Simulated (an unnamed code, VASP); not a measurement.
# Ir8: results and run times by method

The system is a slab of composition Ir8. A run at the r²SCAN+rVV10 level (8 atoms, 10×10×1 k mesh) finished in 44 s in the unnamed code, on 6 threads of an Intel Xeon 6975P-C (Granite Rapids).

Starting cell: 8 atoms, edges of 3.811, 3.811 and 32.806 Å, angles of 90°. Relaxation of the atoms, run with VASP 6.6.1. Settings: plane waves to 450 eV with PAW (Ir); a 10×10×1 k mesh; no spin polarisation; PBE. Result: no gap.

Another structure of this composition: 8 atoms, edges of 3.774, 3.774 and 32.625 Å, angles of 90°. Single point with forces and fields on a grid, computed with the unnamed code. Settings: plane waves to 500 eV with PAW (an earlier set); a 10×10×1 k mesh; no spin polarisation. r²SCAN+rVV10 took 44 s on 6 threads of an Intel Xeon 6975P-C (Granite Rapids). Result: no gap, largest force 1.224 eV/Å.

The forces show that the atoms are well away from equilibrium.

The r²SCAN+rVV10 run was launched with `dft run input.yaml --threads 6 --pin off --max-ram 17408MiB --backend cpu --events-out ev --progress --plain --runs-dir out`.

Times are wall-clock times, each measured once on a host shared with other jobs, which makes it rough. The unnamed code was a development build of December 2026, and later builds may differ in speed. Results belong to these settings; their convergence is not shown here.
